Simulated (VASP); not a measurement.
# Be16C7P: results and run times by method

The system is a supercell of composition Be16C7P. A run at the HSE06 level (24 atoms, 1×1×1 k mesh) needed 4.7 min in VASP, on one NVIDIA H100 GPU and 1 MPI rank on an AMD EPYC 7R13 (Zen 3).

Cell: 24 atoms, edges of 6.121 Å, angles of 60°, 6.76 Å³ per atom. Single points with forces, stress, populations and field gradients, computed with VASP 6.6.1. Settings: plane waves to 520 eV with PAW (Be, C, P); spin-polarised; total moment held.
- PBE (1×1×1 shifted mesh): 5.4 min with 1 MPI rank on an AMD EPYC 7R13 (Zen 3); pressure 32.4 GPa, largest force 1.942 eV/Å, net moment 1.00 μB
- HSE06 (1×1×1 mesh; PRECFOCK = Fast): 4.7 min on one NVIDIA H100 GPU and 1 MPI rank on an AMD EPYC 7R13 (Zen 3); pressure 28.9 GPa, largest force 0.304 eV/Å, net moment 1.00 μB

No cost ratio is given, since the runs differ in hardware and settings. The time of HSE06 includes a first step with PBE, which took 45 s. A busy host probably lengthened the run of HSE06.

Each step of the HSE06 run was launched with `mpirun -np 1 vasp_std > vasp.out`.

Times are wall-clock times, each measured once on a host shared with other jobs, which makes it rough. Other jobs may have used the GPU too. The 1×1×1 mesh is coarse, and a denser one would cost more. The results hold for the settings shown, and need not be converged.
